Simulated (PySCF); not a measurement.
# C4H14BNS at 3 levels of theory: results, times and hardware

C4H14BNS has 21 atoms, and is taken here as neutral and with spin multiplicity 1. An NMR calculation at the PBE0/def2-SVPD level (259 basis functions) needed 37 s in PySCF, on 1 thread of an Arm Neoverse V2.

Neighbour distances include: C–S 1.81 Å, C–N 1.45 Å, B–N 1.38 Å, C–H 1.08 to 1.09 Å. No bond of normal length joins C2H8BN and C2H6S, which come within 2.57 Å. NMR calculations, computed with PySCF 2.14.0 (with in-house routines). Settings: density fitting. Each run used 1 thread of an Arm Neoverse V2.

| Method | Basis | Mean C shielding (ppm) | Mean H shielding (ppm) | HOMO–LUMO gap (eV) | Wall time | Notes |
| --- | --- | --- | --- | --- | --- | --- |
| revPBE | pcSseg-1 (196 functions) | 146.0 | 28.78 | 4.39 | 39 s | also field gradients and a triplet excitation |
| B97-2 | pcSseg-1 (196 functions) | 150.6 | 28.92 | 6.26 | 26 s | also field gradients |
| PBE0 | def2-SVPD (259 functions) | 160.5 | 28.88 | 6.32 | 37 s |  |

No ratio to revPBE/pcSseg-1 is drawn for B97-2/pcSseg-1 or PBE0/def2-SVPD, since the runs differ in settings.

Each time is the wall time of a single run on a host shared with other jobs, which makes it rough. The results hold for the settings shown, and need not be converged.
